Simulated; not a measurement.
# How long does r²SCAN take for Be3N2?

The system is a crystal of composition Be3N2. A run at the r²SCAN level (5 atoms, 12×12×12 k mesh) needed 10 s, on 1 thread of an Arm Neoverse V2.

Cell: 5 atoms, space group R-3m, edges of 5.448 Å, angles of 31.8°, 7.99 Å³ per atom. Single points with forces and stress, run with an electronic-structure code. Settings: a 12×12×12 k mesh; no spin polarisation. Hardware for each run: 1 thread of an Arm Neoverse V2.
- PBE (plane waves to 420 eV with PAW; also bands on a path, DOS, Bader charges, populations and fields on a grid): 66 s; gap 2.36 eV, pressure 0.0 GPa, largest force 0.001 eV/Å
- r²SCAN (plane waves to 500 eV with PAW): 10 s; gap 2.87 eV, pressure −2.5 GPa, largest force 0.109 eV/Å

No ratio is drawn from the two times, since the runs differ in settings.

Starting cell: 10 atoms, space group R-3m, edges of 4.836 Å, angles of 56.9°, 7.43 Å³ per atom. Relaxation of cell and atoms, computed with an electronic-structure code. Further output: fields on a grid. Settings: plane waves to 500 eV with PAW; a 6×6×6 k mesh; no spin polarisation. r²SCAN+rVV10 took 23 s on 4 threads of an Arm Neoverse V2. Result: relaxed volume 7.55 Å³/atom, gap 2.90 eV.

The r²SCAN run was launched with `dft run input.yaml --threads 1 --pin off --max-ram 2560MiB --backend cpu --events-out ev --progress --plain --runs-dir out`.

Each time is the wall time of a single run on a shared host, where other jobs can slow it. The program was a development build of December 2026, and later builds may differ in speed. Gaps are read on the k mesh, which can miss the band edges. The results hold for the settings shown, and need not be converged.
